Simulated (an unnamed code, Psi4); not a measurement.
# B2NH4 at 6 levels of theory: results, times and hardware

B2NH4 has 7 atoms, and is taken here as neutral and with spin multiplicity 2. A run at the MP2/def2-TZVP level (117 basis functions) needed 1.9 s in the unnamed code, on 1 thread of an Arm Neoverse V1.

Neighbour distances: B–N 1.37 Å, B–H 1.22 Å. Single points, computed with the unnamed code. Settings: def2-TZVP (117 functions); unrestricted. Hardware for each run: 1 thread of an Arm Neoverse V1.
- PBE: 2.7 s; energy −106.71200 hartree
- HF: 1.1 s; energy −106.18780 hartree
- B3LYP: 3.3 s; energy −106.89146 hartree
- ωB97M-V: 9.3 s; energy −106.81217 hartree
- MP2 (3 frozen orbitals): 1.9 s; energy −106.54877 hartree, correlation energy −0.36096 hartree

No ratio to PBE is drawn for B3LYP, ωB97M-V or MP2, because of different settings or searches for a lower state.

Another geometry was used too. Neighbour distances: B–N 1.42 Å, B–H 1.19 to 1.20 Å. Single point, computed with Psi4 1.11. Settings: def2-SVP (62 functions); unrestricted; density fitting. r²SCAN-D4 result: energy −106.66638 hartree, dipole 0.39 D.

The MP2/def2-TZVP run was launched with `dft run input.yaml --threads 1 --pin off --max-ram 3480MiB --events-out events.jsonl --progress --plain --runs-dir runs`.

Times are wall-clock times, each measured once on a shared host, where other jobs can slow it. The unnamed code was a development build of December 2026, and later builds may differ in speed. Unless noted, its times include a search for a lower state from other starts. The results hold for the settings shown, and need not be converged.
